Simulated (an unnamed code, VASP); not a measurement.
# The cost of calculations on Rb2PdSe2

The system is a crystal of composition Rb2PdSe2. A relaxation of cell and atoms at the r²SCAN+rVV10 level (5 atoms, 8×8×8 k mesh) took 82 s in the unnamed code, on 2 threads of an Intel Xeon 6975P-C (Granite Rapids).

Starting cell: 5 atoms, space group I4/mmm, edges of 10.407 Å, angles of 158.6°, 158.6° and 30.4°, 29.88 Å³ per atom. Relaxation of cell and atoms, computed with the unnamed code. Further output: fields on a grid. Settings: plane waves to 500 eV with PAW; an 8×8×8 k mesh; no spin polarisation. r²SCAN+rVV10 took 82 s on 2 threads of an Intel Xeon 6975P-C (Granite Rapids). Result: relaxed volume 30.18 Å³/atom, no gap.

Another cell: 5 atoms, space group I4/mmm, edges of 8.432 Å, angles of 146.7°, 146.7° and 47.8°, 35.94 Å³ per atom. Single point with forces and stress, run with VASP 6.6.1. Settings: plane waves to 500 eV with PAW (Pd, Rb_sv, Se); a 6×6×6 k mesh; no spin polarisation; PBEsol. Result: no gap, pressure 0.0 GPa.

The r²SCAN+rVV10 run was launched with `dft run input.yaml --threads 2 --pin off --max-ram 2211MiB --backend cpu --events-out ev --progress --plain --runs-dir out`.

Times are wall-clock times, each measured once on a host shared with other jobs, which makes it rough. The unnamed code was a development build of December 2026, and later builds may differ in speed. The results hold for the settings shown, and need not be converged.
